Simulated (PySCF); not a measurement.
# C6H10FN at 2 levels of theory: results, times and hardware

C6H10FN (SMILES CCC(F)CCC#N) has 18 atoms, and is taken here as neutral and with spin multiplicity 1. A TDDFT calculation at the B97-2/def2-SVPD level (243 basis functions) took 72 s in PySCF, on 1 thread of an Arm Neoverse N1. Every run below took under five minutes.

Neighbour distances: C–F 1.39 Å, C–N 1.14 Å, C–C 1.44 to 1.53 Å, C–H 1.09 to 1.10 Å. TDDFT calculations with polarisability, run with PySCF 2.14.0 (with in-house routines). Settings: density fitting. Each one ran with 1 thread of an Arm Neoverse N1.
- PBE (def2-SVP, 162 functions; 6 singlets and 2 triplets): 56 s; lowest singlet excitation 7.54 eV, HOMO–LUMO gap 7.50 eV
- B97-2 (def2-SVPD, 243 functions; 3 singlets): 72 s; lowest singlet excitation 7.92 eV, HOMO–LUMO gap 9.36 eV

No ratio is drawn from the two times, since the runs differ in settings.

Times are wall-clock times, each measured once on a shared host, where other jobs can slow it. The results hold for the settings shown, and need not be converged.
